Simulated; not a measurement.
# What PBE and r²SCAN cost for Cu8Al15

The system is a supercell of composition Cu8Al15. A run at the r²SCAN level (23 atoms, 2×2×2 k mesh) finished in 6.3 s, on 8 threads of an AMD EPYC 7R43 (Zen 3).

Cell: 23 atoms, edges of 7.777, 7.777 and 8.556 Å, angles of 56.6°, 56.6° and 66.7°, 15.55 Å³ per atom. Single points with forces, run with an electronic-structure code. Settings: no spin polarisation. Hardware for each run: 8 threads of an AMD EPYC 7R43 (Zen 3).
- PBE (plane waves to 420 eV with PAW (an earlier set); 4×4×4 mesh): 22 s; no gap, largest force 0.074 eV/Å
- r²SCAN (plane waves to 500 eV with PAW (an earlier set); 2×2×2 mesh): 6.3 s; no gap, largest force 0.077 eV/Å

No cost ratio is given, since the runs differ in settings.

The r²SCAN run was launched with `dft run input.yaml --threads 8 --pin off --max-ram 18841MiB --backend cpu --events-out ev --progress --plain --runs-dir out`.

Each time is the wall time of a single run on a host shared with other jobs, which makes it rough. The program was a development build of December 2026, and later builds may differ in speed. The 2×2×2 mesh is coarse, and a denser one would cost more. The results hold for the settings shown, and need not be converged.
